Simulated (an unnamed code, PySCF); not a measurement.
C4H8O4Si at 12 levels of theory: results, times and hardware

C4H8O4Si has 17 atoms, and is taken here as neutral and with spin multiplicity 1. A run at the CCSD(T)/def2-SVP level (170 basis functions) needed 1.8 min in the unnamed code, on 4 threads of an Intel Xeon at 2.5 GHz, building on an earlier run.

Neighbour distances include: Si–O 1.72 Å, C–O 1.21 to 1.35 Å, C–C 1.50 Å, Si–H 1.48 Å. Single points, computed with the unnamed code. Settings: no search from other starts. Each run used 4 threads of an Intel Xeon at 2.5 GHz.

Method      Basis                      Energy (hartree)  Correlation energy (hartree)  HOMO–LUMO gap (eV)  Wall time  Notes
PBE-D4      def2-TZVP (333 functions)  −747.29981        –                             5.25                6.5 s      started from an earlier run
r²SCAN-D4   def2-TZVP (333 functions)  −747.69758        –                             5.87                12 s       started from an earlier run
HF          6-31G (101 functions)      −744.34273        –                             16.61               1.6 s
B3LYP-D4    6-31G (101 functions)      −747.55454        –                             7.50                3.1 s
PBE0-D4     def2-TZVP (333 functions)  −747.33420        –                             8.06                13 s       started from an earlier run
r²SCAN0-D4  def2-TZVP (333 functions)  −747.62612        –                             8.48                16 s       started from an earlier run
B2PLYP      def2-TZVP (333 functions)  −747.49922        –                             –                   21 s       13 frozen orbitals; started from an earlier run
MP2         def2-TZVP (333 functions)  −746.52328        −1.67107                      –                   17 s       13 frozen orbitals; started from an earlier run
RPA@PBE     def2-TZVP (333 functions)  −747.36787        −2.63383                      –                   19 s       13 frozen orbitals; started from an earlier run
CCSD(T)     def2-SVP (170 functions)   −745.65690        −1.45429                      –                   1.8 min    13 frozen orbitals; started from an earlier run

On like hardware and at like settings, B3LYP-D4/6-31G took about 1.9 times as long as HF/6-31G. No ratio to HF/6-31G is drawn for the other higher levels, since the runs differ in settings.

Another geometry was used too. Neighbour distances include: Si–O 1.65 Å, C–O 1.20 to 1.33 Å, C–C 1.50 Å, Si–H 1.45 Å. NMR calculations with field gradients, computed with PySCF 2.14.0 (with in-house routines). Settings: pcSseg-1 (200 functions); density fitting. Each run used 1 thread of an Arm Neoverse V1.

Method  Mean C shielding (ppm)  Mean H shielding (ppm)  HOMO–LUMO gap (eV)
OPBE    92.8                    28.68                   5.33
PBE0    86.2                    28.76                   8.12

The CCSD(T)/def2-SVP run was launched with:
    dft run in.yaml --threads 4 --pin off --events-out ev --progress --plain --max-ram 4787MiB

Each time is the wall time of a single run on a host shared with other jobs, which makes it rough. The unnamed code was a development build of December 2026, and later builds may differ in speed. The results hold for the settings shown, and need not be converged.
